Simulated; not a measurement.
# The cost of calculations on AgSi127

The system is a supercell of composition AgSi127. A run at the HSE06 level (128 atoms, 1×1×1 shifted k mesh) finished in 3.5 min, on one NVIDIA GB300 GPU and 8 threads of an Arm Neoverse V2. Every run below took under five minutes.

Cell: 128 atoms, edges of 15.366 Å, angles of 60°, 20.04 Å³ per atom. Single points with forces, populations and analysis of states, computed with an electronic-structure code. Settings: a 1×1×1 shifted k mesh; spin-polarised; symmetry off. Each one ran with one NVIDIA GB300 GPU and 8 threads of an Arm Neoverse V2.
- r²SCAN (plane waves to 500 eV with PAW): 28 s; gap 0.30 eV, largest force 0.171 eV/Å, net moment 1.00 μB
- HSE06 (plane waves to 420 eV with PAW): 3.5 min; largest force 0.282 eV/Å

No ratio is drawn from the two times, since the runs differ in settings. At one k point in this cell, the results of HSE06 may be off.

The HSE06 run was launched with `dft run in.yaml --threads 8 --pin off --max-ram 118750MiB --runs-dir r --events-out ev --progress --plain --backend cuda --devices 0,`.

Each time is the wall time of a single run on a shared host, where other jobs can slow it. Other jobs may have used the GPU too. The times of the program are those of a development build of December 2026. With spin, its times can include a search for a lower state. Gaps lie between the cell's highest filled and lowest empty level on the k mesh. Some runs may not have reached the lowest state. The results hold for the settings shown, and need not be converged.
